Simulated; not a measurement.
# AgAl5S8: results and run times by method

The system is a crystal of composition AgAl5S8. A run at the r²SCAN level (14 atoms, 5×5×5 k mesh) took 37 s, on 1 thread of an Arm Neoverse V2. Every run below took under five minutes.

Cell: 14 atoms, space group F-43m, edges of 7.201 Å, angles of 60°, 18.86 Å³ per atom. Single points with forces, stress, populations and field gradients, run with an electronic-structure code. Settings: a 5×5×5 k mesh. Each one ran with 1 thread of an Arm Neoverse V2.

| Method | Basis | Gap (eV) | Pressure (GPa) | Largest force (eV/Å) | Wall time | Notes |
| --- | --- | --- | --- | --- | --- | --- |
| PBE+SOC | fully relativistic PAW, 420 eV | 1.29 | 0.0 | 0.021 | 2.2 min | noncollinear spin |
| r²SCAN | PAW, 500 eV | 1.84 | −1.7 | 0.123 | 37 s | no spin polarisation |

No ratio is drawn from the two times, since the runs differ in settings.

The r²SCAN run was launched with `dft run input.yaml --threads 1 --pin off --max-ram 2560MiB --backend cpu --events-out ev --progress --plain --runs-dir out`.

Times are wall-clock times, each measured once on a shared host, where other jobs can slow it. The times of the program are those of a development build of December 2026. With spin, its times can include a search for a lower state. Gaps are read on the k mesh, which can miss the band edges. Results belong to these settings; their convergence is not shown here.
